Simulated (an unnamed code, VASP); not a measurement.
# BeRu2Si: results and run times by method

The system is a crystal of composition BeRu2Si. A relaxation of cell and atoms at the r²SCAN level (4 atoms, 14×14×14 k mesh) took 33 s in the unnamed code, on 1 thread of an Intel Xeon Platinum 8488C (Sapphire Rapids).

Starting cell: 4 atoms, space group Fm-3m, edges of 4.047 Å, angles of 60°, 11.72 Å³ per atom. Relaxation of cell and atoms, run with the unnamed code. Settings: plane waves to 500 eV with PAW; a 14×14×14 k mesh; no spin polarisation. r²SCAN took 33 s on 1 thread of an Intel Xeon Platinum 8488C (Sapphire Rapids). Result: relaxed volume 11.51 Å³/atom, no gap.

The cell is the same as at the start above. Single point with fields on a grid, run with VASP 6.6.1. Settings: plane waves to 600 eV with PAW (Be, Ru_pv, Si); a 6×6×6 k mesh; no spin polarisation; PBE. Result: no gap, pressure 0.0 GPa.

The r²SCAN run was launched with `dft run input.yaml --threads 1 --pin off --max-ram 2560MiB --backend cpu --events-out ev --progress --plain --runs-dir out`.

Each time is the wall time of a single run on a shared host, where other jobs can slow it. The times of the unnamed code are those of a development build of December 2026. The results hold for the settings shown, and need not be converged.
